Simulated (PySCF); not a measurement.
# The cost of calculations on C6H8ClF

C6H8ClF (SMILES C=CCC(=C)C(F)Cl) has 16 atoms, and is taken here as neutral and with spin multiplicity 1. An NMR calculation at the PBE0/pcSseg-1 level (183 basis functions) needed 41 s in PySCF, on 1 thread of an Intel Xeon at 2.7 GHz. Every run below took under a minute.

Neighbour distances: C–Cl 1.80 Å, C–F 1.36 Å, C–C 1.32 to 1.50 Å, C–H 1.08 to 1.10 Å. NMR calculations, run with PySCF 2.14.0 (with in-house routines). Settings: density fitting.
- PBE (3-21G, 92 functions): 18 s on 1 thread of an Arm Neoverse N1; mean C shielding 105.7 ppm, mean H shielding 27.83 ppm, HOMO–LUMO gap 5.05 eV
- PBE0 (pcSseg-1, 183 functions): 41 s on 1 thread of an Intel Xeon at 2.7 GHz; mean C shielding 70.7 ppm, mean H shielding 26.56 ppm, HOMO–LUMO gap 7.00 eV
- WP04 (IGLO-II, 237 functions): 52 s on 1 thread of an Arm Neoverse N1; mean C shielding 63.5 ppm, mean H shielding 27.59 ppm, HOMO–LUMO gap 5.92 eV

No ratio to PBE/3-21G is drawn for PBE0/pcSseg-1 or WP04/IGLO-II, since the runs differ in hardware or settings.

Each time is the wall time of a single run on a shared host, where other jobs can slow it. The results hold for the settings shown, and need not be converged.
